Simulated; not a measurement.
# CH4AlClZn: results and run times by method

CH4AlClZn has 8 atoms, and is taken here as neutral and with spin multiplicity 1. A run at the r²SCAN-D4/def2-SVP level (101 basis functions) needed 6.3 s, on 1 thread of an Intel Xeon at 2.5 GHz (Skylake/Cascade Lake). Every run below took under a minute.

Neighbour distances: Zn–Al 2.52 Å, Al–Cl 2.05 Å, Al–C 1.90 Å, C–H 1.10 to 1.11 Å. No bond of normal length joins CH2AlClZn, H and H, which come within 0.85 Å. Single points, run with an electronic-structure code. Hardware for each run: 1 thread of an Intel Xeon at 2.5 GHz (Skylake/Cascade Lake).
- r²SCAN-D4 (def2-SVP, 101 functions; no search from other starts): 6.3 s; energy −2521.87386 hartree
- HF (STO-3G, 45 functions): 10 s; energy −2490.49924 hartree

No cost ratio is given, since the runs differ in settings.

The r²SCAN-D4/def2-SVP run was launched with `dft run input.yaml --threads 1 --pin off --max-ram 2610MiB --events-out events.jsonl --progress --plain --runs-dir runs`.

Each time is the wall time of a single run on a shared host, where other jobs can slow it. The program was a development build of December 2026, and later builds may differ in speed. Unless noted, its times include a search for a lower state from other starts. Results belong to these settings; their convergence is not shown here.
